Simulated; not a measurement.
# The cost of calculations on C2H6BeFSi

C2H6BeFSi (SMILES [BeH][C](C)[SiH2]F) has 11 atoms, and is taken here as neutral and with spin multiplicity 2. A run at the r²SCAN-D4/def2-SVP level (99 basis functions) needed 3.9 s, on 2 threads of an Arm Neoverse V1.

Neighbour distances include: Si–F 1.62 Å, Si–C 1.86 Å, C–C 1.49 Å, Be–C 1.68 Å. Single points, computed with an electronic-structure code. Settings: unrestricted. Each one ran with 2 threads of an Arm Neoverse V1.
- r²SCAN-D4 (def2-SVP, 99 functions; no search from other starts): 3.9 s; energy −483.51944 hartree
- HF (STO-3G, 35 functions): 0.18 s; energy −476.36428 hartree

No cost ratio is given, since the runs differ in settings.

The r²SCAN-D4/def2-SVP run was launched with `dft run input.yaml --threads 2 --pin off --max-ram 4350MiB --events-out events.jsonl --progress --plain --runs-dir runs`.

Times are wall-clock times, each measured once on a shared host, where other jobs can slow it. The times of the program are those of a development build of December 2026. Unless noted, its times include a search for a lower state from other starts. The results hold for the settings shown, and need not be converged.
